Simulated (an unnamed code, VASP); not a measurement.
# Timings for Ag: PBE and r²SCAN

The system is a crystal of composition Ag. A relaxation of the atoms and part of the cell at the r²SCAN level (1 atom, 12×12×14 k mesh) took 27 s in the unnamed code, on 2 threads of an Arm Neoverse V2.

Starting cell: 4 atoms, space group C2/m, edges of 3.455, 3.455 and 7.860 Å, angles of 100.4°, 100.4° and 61.6°, 20.18 Å³ per atom. Relaxation of cell and atoms, run with VASP 6.6.1. Settings: plane waves to 630 eV with PAW (Ag_sv_GW); a 6×6×2 k mesh; no spin polarisation. PBE result: relaxed volume 17.82 Å³/atom, no gap.

Starting cell: 1 atom, space group R-3m, edges of 2.823, 2.823 and 2.942 Å, angles of 90°, 61.3° and 120°, 16.90 Å³ per atom. Relaxation of the atoms and part of the cell, run with the unnamed code. Settings: plane waves to 500 eV with PAW; a 12×12×14 k mesh; no spin polarisation. r²SCAN took 27 s on 2 threads of an Arm Neoverse V2. Result: relaxed volume 16.71 Å³/atom, no gap.

The r²SCAN run was launched with `dft run input.yaml --threads 2 --pin off --max-ram 5120MiB --backend cpu --events-out ev --progress --plain --runs-dir out`.

Times are wall-clock times, each measured once on a host shared with other jobs, which makes it rough. The unnamed code was a development build of December 2026, and later builds may differ in speed. Results belong to these settings; their convergence is not shown here.
